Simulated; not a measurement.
C2H4OS at 6 levels of theory: results, times and hardware

C2H4OS has 8 atoms, and is taken here as neutral and with spin multiplicity 1. A run at the CCSD(T)/def2-TZVPP level (191 basis functions) took 65 s, on 2 threads of an Arm Neoverse V2.

Neighbour distances include: C–S 2.13 Å, C–O 1.17 Å, C–C 1.29 Å, S–H 1.34 to 1.46 Å. Single points, computed with an electronic-structure code. Settings: def2-TZVPP (191 functions). Each run used 2 threads of an Arm Neoverse V2.

Method     Energy (hartree)  Correlation energy (hartree)  HOMO–LUMO gap (eV)  Wall time  Notes
PBE-D4     −551.62749        –                             –                   1.9 s
r²SCAN-D4  −551.85712        –                             –                   4.0 s
B3LYP-D4   −551.99443        –                             –                   2.9 s
PBE0-D4    −551.65080        –                             5.25                2.5 s
ωB97M-V    −551.87175        –                             –                   8.5 s
CCSD(T)    −551.17806        −0.82223                      –                   65 s       8 frozen orbitals

On like hardware and at like settings, r²SCAN-D4 took about 2.1 times as long as PBE-D4, ωB97M-V about 4.6 times and CCSD(T) about 35 times.

The CCSD(T) run was launched with:
    dft run in.yaml --threads 2 --pin off --events-out ev --progress --plain --max-ram 4352MiB

Each time is the wall time of a single run on a host shared with other jobs, which makes it rough. The times of the program are those of a development build of December 2026. Unless noted, its times include a search for a lower state from other starts. The results hold for the settings shown, and need not be converged.
